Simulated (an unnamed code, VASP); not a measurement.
# The cost of calculations on PbO2

The system is a crystal of composition PbO2. A relaxation of cell and atoms at the r²SCAN level (6 atoms, 10×10×6 k mesh) finished in 66 s in the unnamed code, on 1 thread of an Intel Xeon 6975P-C (Granite Rapids).

Starting cell: 6 atoms, space group P4_2/nmc, edges of 3.724, 3.724 and 5.642 Å, angles of 90°, 13.04 Å³ per atom. Relaxation of cell and atoms, computed with the unnamed code. Settings: plane waves to 500 eV with PAW; a 10×10×6 k mesh; no spin polarisation. r²SCAN took 66 s on 1 thread of an Intel Xeon 6975P-C (Granite Rapids). Result: relaxed volume 13.05 Å³/atom, no gap.

Starting cell: 6 atoms, space group P4_2/nmc, edges of 3.780, 3.780 and 5.751 Å, angles of 90°, 13.69 Å³ per atom. Relaxation of cell and atoms, computed with VASP 6.6.1. Settings: plane waves to 600 eV with PAW (O, Pb_d); a 10×10×6 k mesh; no spin polarisation; PBE. Result: relaxed volume 13.70 Å³/atom, no gap.

The r²SCAN run was launched with `dft run input.yaml --threads 1 --pin off --max-ram 2560MiB --backend cpu --events-out ev --progress --plain --runs-dir out`.

Each time is the wall time of a single run on a host shared with other jobs, which makes it rough. The unnamed code was a development build of December 2026, and later builds may differ in speed. Results belong to these settings; their convergence is not shown here.
